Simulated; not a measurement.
What B3LYP and PBE0 cost for GaN3H7Cl

GaN3H7Cl has 12 atoms, and is taken here as neutral and with spin multiplicity 1. A geometry optimisation at the PBE0-D4/def2-SVP level (127 basis functions) finished in 94 s, on 4 threads of an AMD EPYC 7R43 (Zen 3). Every run below took under five minutes.

Neighbour distances at the start: Ga–N 1.81 to 1.90 Å, Cl–H 1.34 Å, N–H 1.01 to 1.02 Å. No bond of normal length joins GaN3H6 and HCl, which come within 2.25 Å. Geometry optimisation, run with an electronic-structure code. Settings: def2-SVP (127 functions). PBE0-D4 took 94 s on 4 threads of an AMD EPYC 7R43 (Zen 3). Result: energy −2552.54878 hartree, dipole 3.63 D.

Neighbour distances at the start: Ga–N 1.82 to 1.90 Å, Cl–H 1.34 Å, N–H 1.01 to 1.02 Å. No bond of normal length joins GaN3H6 and HCl, which come within 2.24 Å. Geometry optimisation, run with an electronic-structure code. Settings: def2-SVP (127 functions). B3LYP-D4 took 38 s on 4 threads of an Arm Neoverse V2. Result: energy −2553.21180 hartree, dipole 3.64 D.

The PBE0-D4 run was launched with:
    dft run input.yaml --threads 4 --pin off --max-ram 5120MiB --backend cpu --events-out ev --progress --plain --runs-dir out

Each time is the wall time of a single run on a host shared with other jobs, which makes it rough. The times of the program are those of a development build of December 2026. Unless noted, its times include a search for a lower state from other starts. Results belong to these settings; their convergence is not shown here.
